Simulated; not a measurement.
# How long does HSE06 take for Al2O3?

The system is a periodic cell of composition Al2O3. A run at the HSE06 level (120 atoms, 1×1×1 shifted k mesh) took 10 min, on 7 threads of an Arm Neoverse V2.

Cell: 120 atoms, space group P1, edges of 9.548, 9.548 and 13.092 Å, angles of 90°, 90° and 120°, 8.61 Å³ per atom. Single points with forces, populations and analysis of states, run with an electronic-structure code. Settings: plane waves to 420 eV with PAW; a 1×1×1 shifted k mesh; no spin polarisation; symmetry off. Each run used 7 threads of an Arm Neoverse V2.

| Method | Gap (eV) | Largest force (eV/Å) | Wall time |
| --- | --- | --- | --- |
| PBE | 2.73 | 29.035 | 70 s |
| HSE06 | 4.33 | 29.305 | 10 min |

On like hardware and at like settings, HSE06 took about 8.7 times as long as PBE. The gap is 1.60 eV wider with HSE06 than with PBE. The forces show that the atoms are well away from equilibrium.

The HSE06 run was launched with `dft run in.yaml --threads 7 --pin off --max-ram 13300MiB --runs-dir r --events-out ev --progress --plain`.

Each time is the wall time of a single run on a shared host, where other jobs can slow it. The times of the program are those of a development build of December 2026. Gaps are read on the k mesh, which can miss the band edges. The 1×1×1 mesh is coarse, and a denser one would cost more. Results belong to these settings; their convergence is not shown here.
